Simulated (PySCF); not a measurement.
# BiH4O4: results and run times by method

BiH4O4 has 9 atoms, and is taken here with a charge of −1 and with spin multiplicity 1. A run at the r²SCAN level (102 basis functions) finished in 7.9 s in PySCF, on 2 threads of an Arm Neoverse V1, building on an earlier run. Every run below took under ten seconds.

Neighbour distances: Bi–O 2.14 to 2.23 Å, O–H 0.97 Å. Single points with forces, run with PySCF 2.14.0. Settings: Bi def2-SVP with ECP60, O def2-SVP, H def2-SVP (102 functions); density fitting; started from an earlier run. Each run used 2 threads of an Arm Neoverse V1.

| Method | Energy (hartree) | HOMO–LUMO gap (eV) | Wall time |
| --- | --- | --- | --- |
| PBE | −517.48266 | 4.51 | 5.4 s |
| r²SCAN | −517.71892 | 5.01 | 7.9 s |

No ratio is drawn from the two times, because of a start from an earlier run.

The r²SCAN run was launched with `OMP_NUM_THREADS=2 python run.py`.

Each time is the wall time of a single run on a shared host, where other jobs can slow it. Results belong to these settings; their convergence is not shown here.
